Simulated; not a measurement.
How long does B2GP-PLYP take for CH7GeIn?

CH7GeIn has 10 atoms, and is taken here with a charge of +1 and with spin multiplicity 2. A run at the B2GP-PLYP/def2-TZVPD level (210 basis functions) needed 14 s, on 4 threads of an Arm Neoverse V1. Every run below took under a minute.

Neighbour distances: In–C 2.25 Å, Ge–H 1.53 to 1.55 Å, C–H 1.10 Å. No bond of normal length joins CH3In and GeH4, which come within 2.69 Å. Single point, computed with an electronic-structure code. Settings: x2c-TZVPPall (237 functions); unrestricted. BLYP-D4 took 32 s on 4 threads of an Arm Neoverse V1. Result: energy −8022.17817 hartree.

Another geometry was used too. Neighbour distances: In–C 2.52 Å, Ge–H 1.17 to 1.54 Å, C–H 0.82 to 1.30 Å. No bond of normal length joins CH3In, GeH3 and H, which come within 1.96 Å. The geometry need not be a minimum. Single point, computed with an electronic-structure code. Settings: def2-TZVPD (210 functions); unrestricted; core potential. B2GP-PLYP (14 frozen orbitals) took 14 s on 4 threads of an Arm Neoverse V1. Result: energy −2308.10479 hartree.

The B2GP-PLYP/def2-TZVPD run was launched with:
    dft run in.yaml --threads 4 --pin off --events-out ev --progress --plain --max-ram 10444MiB

Times are wall-clock times, each measured once on a host shared with other jobs, which makes it rough. The program was a development build of December 2026, and later builds may differ in speed. Unless noted, its times include a search for a lower state from other starts. The results hold for the settings shown, and need not be converged.
